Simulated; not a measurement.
C2H9N3OSi at 3 levels of theory: results, times and hardware

C2H9N3OSi (SMILES CN[SiH](N)NC=O) has 16 atoms, and is taken here as neutral and with spin multiplicity 1. A run at the CCSD(T)/def2-SVP level (147 basis functions) needed 37 s, on 4 threads of an Arm Neoverse V1. Every run below took under a minute.

Neighbour distances include: Si–N 1.72 to 1.80 Å, C–O 1.23 Å, C–N 1.37 to 1.45 Å, Si–H 1.51 Å. Single points, run with an electronic-structure code. Each run used 4 threads of an Arm Neoverse V1.

Method   Basis                       Energy (hartree)  Correlation energy (hartree)  Wall time  Notes
MP2      def2-TZVPP (354 functions)  −609.68609        −1.32047                      10 s       11 frozen orbitals
CCSD(T)  def2-SVP (147 functions)    −609.02966        −1.14854                      37 s       11 frozen orbitals

No ratio is drawn from the two times, since the runs differ in settings.

Another geometry was used too. Neighbour distances include: Si–N 1.71 to 1.76 Å, C–O 1.21 Å, C–N 1.34 to 1.45 Å, Si–H 1.47 Å. Single point, computed with an electronic-structure code. Settings: def2-SVP (147 functions); no search from other starts. r²SCAN-D4 took 2.4 s on 4 threads of an Arm Neoverse V1. Result: energy −610.15322 hartree.

The CCSD(T)/def2-SVP run was launched with:
    dft run input.yaml --threads 4 --pin off --max-ram 7830MiB --events-out events.jsonl --progress --plain --runs-dir runs

Times are wall-clock times, each measured once on a host shared with other jobs, which makes it rough. The times of the program are those of a development build of December 2026. Unless noted, its times include a search for a lower state from other starts. The results hold for the settings shown, and need not be converged.
